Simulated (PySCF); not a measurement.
# C3H7BClP at 4 levels of theory: results, times and hardware

C3H7BClP (SMILES [PH3+][BH-]1C=CC1Cl) has 13 atoms, and is taken here as neutral and with spin multiplicity 1. An NMR calculation at the B3LYP/pcSseg-1 level (151 basis functions) needed 14 s in PySCF, on 1 thread of an Arm Neoverse V2. Every run below took under a minute.

Neighbour distances include: C–Cl 1.83 Å, B–P 1.96 Å, C–C 1.35 to 1.50 Å, B–C 1.61 to 1.65 Å. NMR calculations, computed with PySCF 2.14.0 (with in-house routines). Settings: pcSseg-1 (151 functions); density fitting.

| Method | Mean C shielding (ppm) | Mean H shielding (ppm) | HOMO–LUMO gap (eV) | Wall time | Hardware |
| --- | --- | --- | --- | --- | --- |
| OPBE | 67.6 | 26.35 | 4.87 | 20 s | 1 thread, Arm Neoverse V2 |
| PBE | 57.3 | 26.34 | 4.79 | 20 s | 1 thread, Arm Neoverse V2 |
| B3LYP | 55.3 | 26.64 | 6.46 | 14 s | 1 thread, Arm Neoverse V2 |
| PBE0 | 61.3 | 26.46 | 6.90 | 15 s | 1 thread, Arm Neoverse V1 |

With matching settings and hardware, B3LYP took about 0.70 times as long as PBE. A ratio under one can come from fewer iterations or a quieter host. No ratio to PBE is drawn for PBE0, since the runs differ in hardware.

Times are wall-clock times, each measured once on a host shared with other jobs, which makes it rough. The results hold for the settings shown, and need not be converged.
